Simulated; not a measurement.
The cost of calculations on SiNO

SiNO (SMILES N#[Si][O-]) has 3 atoms, and is taken here with a charge of −1 and with spin multiplicity 3, which need not be its ground state. A run at the PBE0/def2-TZVPD level (120 basis functions) finished in 4.2 s, on 1 thread of an Arm Neoverse V1. Every run below took under ten seconds.

Neighbour distances: Si–O 1.57 Å, Si–N 1.58 Å. Single point, computed with an electronic-structure code. Settings: def2-TZVPD (120 functions); unrestricted. PBE0 took 4.2 s on 1 thread of an Arm Neoverse V1. Result: energy −419.19799 hartree.

Another geometry was used too. Neighbour distances: Si–O 1.53 Å, Si–N 1.57 Å. Single point, run with an electronic-structure code. Settings: def2-SVPD (67 functions); unrestricted; no search from other starts. r²SCAN-D4 took 2.6 s on 1 thread of an Arm Neoverse V1. Result: energy −419.11458 hartree.

The PBE0/def2-TZVPD run was launched with:
    dft run input.yaml --threads 1 --pin off --max-ram 2610MiB --events-out events.jsonl --progress --plain --runs-dir runs

Times are wall-clock times, each measured once on a shared host, where other jobs can slow it. The times of the program are those of a development build of December 2026. Unless noted, its times include a search for a lower state from other starts. The results hold for the settings shown, and need not be converged.
